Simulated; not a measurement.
# What HF and r²SCAN cost for C5H8OSi

C5H8OSi (SMILES OC1=CC([SiH3])=CC1) has 15 atoms, and is taken here as neutral and with spin multiplicity 1. A run at the r²SCAN-D4/def2-SVP level (142 basis functions) took 1.8 s, on 2 threads of an Intel Xeon 6975P-C (Granite Rapids). Every run below took under ten seconds.

Neighbour distances include: Si–C 1.88 Å, C–O 1.36 Å, C–C 1.34 to 1.50 Å, Si–H 1.47 Å. Single points, computed with an electronic-structure code. Each one ran with 2 threads of an Intel Xeon 6975P-C (Granite Rapids).

| Method | Basis | Energy (hartree) | HOMO–LUMO gap (eV) | Wall time | Notes |
| --- | --- | --- | --- | --- | --- |
| r²SCAN-D4 | def2-SVP (142 functions) | −559.54724 | 3.59 | 1.8 s | no search from other starts |
| HF | STO-3G (47 functions) | −551.08153 | – | 0.20 s |  |

No ratio is drawn from the two times, since the runs differ in settings.

The r²SCAN-D4/def2-SVP run was launched with `dft run input.yaml --threads 2 --pin off --max-ram 5220MiB --events-out events.jsonl --progress --plain --runs-dir runs`.

Each time is the wall time of a single run on a shared host, where other jobs can slow it. The times of the program are those of a development build of December 2026. Unless noted, its times include a search for a lower state from other starts. The results hold for the settings shown, and need not be converged.
